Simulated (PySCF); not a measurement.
The cost of calculations on C2H3N3

C2H3N3 (SMILES c1nnc[nH]1) has 8 atoms, and is taken here as neutral and with spin multiplicity 1. A run at the PBE0-D3(BJ)/jun-cc-pV(T+d)Z level (237 basis functions) needed 7.5 s in PySCF, on 1 thread of an Arm Neoverse V1.

Neighbour distances: N–N 1.36 Å, C–N 1.31 to 1.36 Å, N–H 1.01 Å, C–H 1.09 Å. Single points, computed with PySCF 2.14.0 (with in-house routines). Settings: density fitting. Hardware for each run: 1 thread of an Arm Neoverse V1.

Method       Basis                            Energy (hartree)  HOMO–LUMO gap (eV)  Dipole (D)  Wall time
BP86-D3(BJ)  def2-TZVP (173 functions)        −242.35388        5.01                5.58        12 s
OPBE         def2-TZVP (173 functions)        −242.23912        5.12                5.45        11 s
M06-L        def2-TZVP (173 functions)        −242.30012        5.54                5.55        16 s
HF           def2-TZVP (173 functions)        −240.88510        13.04               6.01        1.4 s
LC-ωPBE      def2-TZVP (173 functions)        −242.17253        12.88               5.86        12 s
PBE0-D3(BJ)  def2-TZVP (173 functions)        −242.06653        7.71                5.70        4.5 s
PBE0-D3(BJ)  jun-cc-pV(T+d)Z (237 functions)  −242.06188        7.19                5.68        7.5 s

On like hardware and at like settings, PBE0-D3(BJ)/def2-TZVP took about 0.38 times as long as BP86-D3(BJ)/def2-TZVP. A ratio under one can come from fewer iterations or a quieter host. No ratio to BP86-D3(BJ)/def2-TZVP is drawn for M06-L/def2-TZVP or PBE0-D3(BJ)/jun-cc-pV(T+d)Z, since the runs differ in settings.

Times are wall-clock times, each measured once on a host shared with other jobs, which makes it rough. Results belong to these settings; their convergence is not shown here.
